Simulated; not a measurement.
# Timings for C11H22O: PBE, PBE0 and more

C11H22O has 34 atoms, and is taken here with a charge of −1 and with spin multiplicity 2. A run at the PBE0-D4/def2-SVP level (278 basis functions) finished in 37 s, on 4 threads of an Arm Neoverse V1. Every run below took under five minutes.

Neighbour distances: C–O 1.41 Å, C–C 1.34 to 1.54 Å, O–H 0.97 Å, C–H 1.09 to 1.11 Å. Single points, run with an electronic-structure code. Settings: def2-SVP (278 functions); unrestricted; no search from other starts. Each one ran with 4 threads of an Arm Neoverse V1.

| Method | Energy (hartree) | Wall time | Notes |
| --- | --- | --- | --- |
| PBE-D4 | −506.51312 | 14 s | started from an earlier run |
| B97M-V | −507.14682 | 60 s | started from an earlier run |
| PBE0-D4 | −506.58499 | 37 s |  |

No ratio to PBE-D4 is drawn for B97M-V or PBE0-D4, because of different settings or a start from an earlier run. The highest filled level lies above zero in at least one run, where the extra charge is then held only by the finite basis.

The PBE0-D4 run was launched with `dft run in.yaml --threads 4 --pin off --events-out ev --progress --plain --max-ram 6963MiB`.

Times are wall-clock times, each measured once on a shared host, where other jobs can slow it. The program was a development build of December 2026, and later builds may differ in speed. Results belong to these settings; their convergence is not shown here.
